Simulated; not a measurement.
# How long does r²SCAN take for C2H8AlFSi?

C2H8AlFSi (SMILES [CH3][AlH-]1[F+][CH]1[SiH3]) has 13 atoms, and is taken here as neutral and with spin multiplicity 1. A run at the r²SCAN-D4/def2-SVP level (118 basis functions) took 8.8 s, on 2 threads of an Intel Xeon at 2.5 GHz (Skylake/Cascade Lake).

Neighbour distances include: Al–F 1.86 Å, Si–C 1.90 Å, Al–C 1.99 to 2.00 Å, C–F 1.57 Å. Single points, run with an electronic-structure code. Each run used 2 threads of an Intel Xeon at 2.5 GHz (Skylake/Cascade Lake).

| Method | Basis | Energy (hartree) | HOMO–LUMO gap (eV) | Wall time | Notes |
| --- | --- | --- | --- | --- | --- |
| r²SCAN-D4 | def2-SVP (118 functions) | −712.30850 | 5.47 | 8.8 s | no search from other starts |
| HF | STO-3G (41 functions) | −702.13320 | – | 2.0 s |  |

No ratio is drawn from the two times, since the runs differ in settings.

The r²SCAN-D4/def2-SVP run was launched with `dft run input.yaml --threads 2 --pin off --max-ram 5220MiB --events-out events.jsonl --progress --plain --runs-dir runs`.

Times are wall-clock times, each measured once on a shared host, where other jobs can slow it. The program was a development build of December 2026, and later builds may differ in speed. Unless noted, its times include a search for a lower state from other starts. Results belong to these settings; their convergence is not shown here.
